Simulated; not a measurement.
# How long does PBE0 take for C8H10?

C8H10 (SMILES C=CC1=CC=CCC1) has 18 atoms, and is taken here as neutral and with spin multiplicity 3, which need not be its ground state. A run at the PBE0/def2-SVPD level (240 basis functions) needed 46 s, on 2 threads of an Intel Xeon at 2.5 GHz (Skylake/Cascade Lake). Every run below took under a minute.

Neighbour distances: C–C 1.35 to 1.53 Å, C–H 1.09 to 1.11 Å. Single point, run with an electronic-structure code. Settings: def2-SVPD (240 functions); unrestricted. PBE0 took 46 s on 2 threads of an Intel Xeon at 2.5 GHz (Skylake/Cascade Lake). Result: energy −310.15800 hartree.

Another geometry was used too. Neighbour distances: C–C 1.33 to 1.53 Å, C–H 1.08 to 1.10 Å. Single point, computed with an electronic-structure code. Settings: def2-SVP (162 functions); unrestricted; no search from other starts. r²SCAN-D4 took 17 s on 2 threads of an Intel Xeon at 2.5 GHz (Skylake/Cascade Lake). Result: energy −310.32801 hartree.

The PBE0/def2-SVPD run was launched with `dft run input.yaml --threads 2 --pin off --max-ram 5220MiB --events-out events.jsonl --progress --plain --runs-dir runs`.

Each time is the wall time of a single run on a shared host, where other jobs can slow it. The times of the program are those of a development build of December 2026. Unless noted, its times include a search for a lower state from other starts. Results belong to these settings; their convergence is not shown here.
